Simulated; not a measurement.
# How long does ωB97M-V take for GaBHOF?

GaBHOF has 5 atoms, and is taken here with a charge of −1 and with spin multiplicity 2. A run at the ωB97M-V/def2-SVP level (79 basis functions) finished in 17 s, on 2 threads of an Arm Neoverse V1. Every run below took under a minute.

Neighbour distances include: Ga–O 2.02 Å, Ga–B 2.00 Å, B–F 1.31 Å, B–O 1.30 Å. Single point with forces, run with an electronic-structure code. Settings: 6-31G (56 functions); restricted open-shell; density fitting. PBE-D4 took 4.8 s on 2 threads of an Arm Neoverse V1. Result: energy −2124.55333 hartree.

Another geometry was used too. Neighbour distances include: Ga–O 2.14 Å, Ga–B 2.12 Å, B–F 1.35 Å, B–O 1.21 Å. The geometry need not be a minimum. Single point with forces, computed with an electronic-structure code. Settings: def2-SVP (79 functions); unrestricted. ωB97M-V took 17 s on 2 threads of an Arm Neoverse V1. Result: energy −2124.88777 hartree.

The ωB97M-V/def2-SVP run was launched with `dft run in.yaml --threads 2 --pin off --events-out ev --progress --plain --max-ram 4352MiB`.

Each time is the wall time of a single run on a shared host, where other jobs can slow it. The program was a development build of December 2026, and later builds may differ in speed. Unless noted, its times include a search for a lower state from other starts. Results belong to these settings; their convergence is not shown here.
